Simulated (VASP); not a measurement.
# Cs2OsI6 at 2 levels of theory: results, times and hardware

The system is a crystal of composition Cs2OsI6. A run at the PBE0 level (9 atoms, 2×2×2 k mesh) took 33 min in VASP, with 1 MPI rank on an Intel Xeon Platinum 8488C (Sapphire Rapids).

Cell: 9 atoms, space group Fm-3m, edges of 7.862 Å, angles of 60°, 38.17 Å³ per atom. Single point with forces and stress, run with VASP 6.6.1. Settings: plane waves to 520 eV with PAW (Cs_sv, I, Os); a 2×2×2 k mesh; no spin polarisation. PBE0 (PRECFOCK = Fast) took 33 min with 1 MPI rank on an Intel Xeon Platinum 8488C (Sapphire Rapids). Result: no gap, pressure 0.6 GPa, largest force 0.371 eV/Å.

The time of PBE0 includes a first step with PBE, which took 50 s. A busy host probably lengthened the run of PBE0.

Another cell: 9 atoms, space group Fm-3m, edges of 7.033 Å, angles of 60°, 27.33 Å³ per atom. Single point with forces and stress, run with VASP 6.6.1. Settings: plane waves to 520 eV with PAW (Cs_sv, I, Os); a 5×5×5 k mesh; no spin polarisation. r²SCAN took 10 min with 1 MPI rank on an Intel Xeon 6975P-C (Granite Rapids). Result: no gap, pressure 20.2 GPa, largest force 0.026 eV/Å.

The time of r²SCAN includes a first step with PBE, which took 2.1 min.

Each step of the PBE0 run was launched with `mpirun -np 1 vasp_std > vasp.out`.

Each time is the wall time of a single run on a host shared with other jobs, which makes it rough. The 2×2×2 mesh is coarse, and a denser one would cost more. Results belong to these settings; their convergence is not shown here.
